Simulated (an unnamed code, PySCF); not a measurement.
# C5H4FN: results and run times by method

C5H4FN (SMILES C#CC(C#N)CF) has 11 atoms, and is taken here as neutral and with spin multiplicity 1. A TDDFT calculation at the ωB97X-D/def2-SVPD level (175 basis functions) finished in PySCF.

Neighbour distances: C–F 1.37 Å, C–N 1.14 Å, C–C 1.20 to 1.54 Å, C–H 1.05 to 1.10 Å. Single points, computed with the unnamed code. Hardware for each run: 2 threads of an Arm Neoverse V1.

| Method | Basis | Energy (hartree) | Wall time | Notes |
| --- | --- | --- | --- | --- |
| r²SCAN-D4 | def2-SVP (118 functions) | −346.96634 | 2.3 s | no search from other starts |
| HF | STO-3G (39 functions) | −341.00585 | 0.20 s |  |

No cost ratio is given, since the runs differ in settings.

Another geometry was used too. Neighbour distances: C–F 1.36 Å, C–N 1.16 Å, C–C 1.21 to 1.54 Å, C–H 1.08 to 1.11 Å. TDDFT calculation with polarisability, computed with PySCF 2.14.0 (with in-house routines). Settings: def2-SVPD (175 functions); density fitting; continuum solvent, cyclohexane; ωB97X-D (6 singlets). Result: lowest singlet excitation 6.54 eV, HOMO–LUMO gap 12.09 eV.

The r²SCAN-D4/def2-SVP run was launched with `dft run input.yaml --threads 2 --pin off --max-ram 4350MiB --events-out events.jsonl --progress --plain --runs-dir runs`.

Each time is the wall time of a single run on a shared host, where other jobs can slow it. The times of the unnamed code are those of a development build of December 2026. Unless noted, its times include a search for a lower state from other starts. Results belong to these settings; their convergence is not shown here.
